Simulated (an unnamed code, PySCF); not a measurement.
# How long does CCSD(T) take for C4H3N3?

C4H3N3 (SMILES N#Cc1ccn[nH]1) has 10 atoms, and is taken here as neutral and with spin multiplicity 1. A run at the CCSD(T)/def2-SVP level (113 basis functions) took 14 s in the unnamed code, on 2 threads of an Arm Neoverse V2.

Neighbour distances include: N–N 1.33 Å, C–N 1.17 to 1.37 Å, C–C 1.40 to 1.41 Å, N–H 1.02 Å. Single points, run with the unnamed code. Each run used 2 threads of an Arm Neoverse V2.
- MP2 (def2-TZVPP, 259 functions; 7 frozen orbitals): 6.6 s; energy −317.84912 hartree, correlation energy −1.21238 hartree
- CCSD(T) (def2-SVP, 113 functions; 7 frozen orbitals): 14 s; energy −317.33667 hartree, correlation energy −1.06075 hartree

No ratio is drawn from the two times, since the runs differ in settings.

Another geometry was used too. Neighbour distances include: N–N 1.32 Å, C–N 1.15 to 1.36 Å, C–C 1.39 to 1.40 Å, N–H 1.01 Å. NMR calculation with field gradients and fields on a grid, run with PySCF 2.14.0 (with in-house routines). Settings: pcSseg-1 (134 functions); density fitting; PBE0. Result: mean C shielding 61.8 ppm, mean H shielding 23.46 ppm, HOMO–LUMO gap 6.56 eV.

Neighbour distances include: N–N 1.32 Å, C–N 1.15 to 1.36 Å, C–C 1.39 to 1.40 Å, N–H 1.01 Å. Single point, computed with the unnamed code. Settings: def2-SVP (113 functions); no search from other starts. r²SCAN-D4 took 3.9 s on 2 threads of an Intel Xeon at 2.5 GHz (Skylake/Cascade Lake). Result: energy −318.03036 hartree, HOMO–LUMO gap 4.91 eV.

The CCSD(T)/def2-SVP run was launched with `dft run input.yaml --threads 2 --pin off --max-ram 4350MiB --events-out events.jsonl --progress --plain --runs-dir runs`.

Times are wall-clock times, each measured once on a shared host, where other jobs can slow it. The unnamed code was a development build of December 2026, and later builds may differ in speed. Unless noted, its times include a search for a lower state from other starts. Results belong to these settings; their convergence is not shown here.
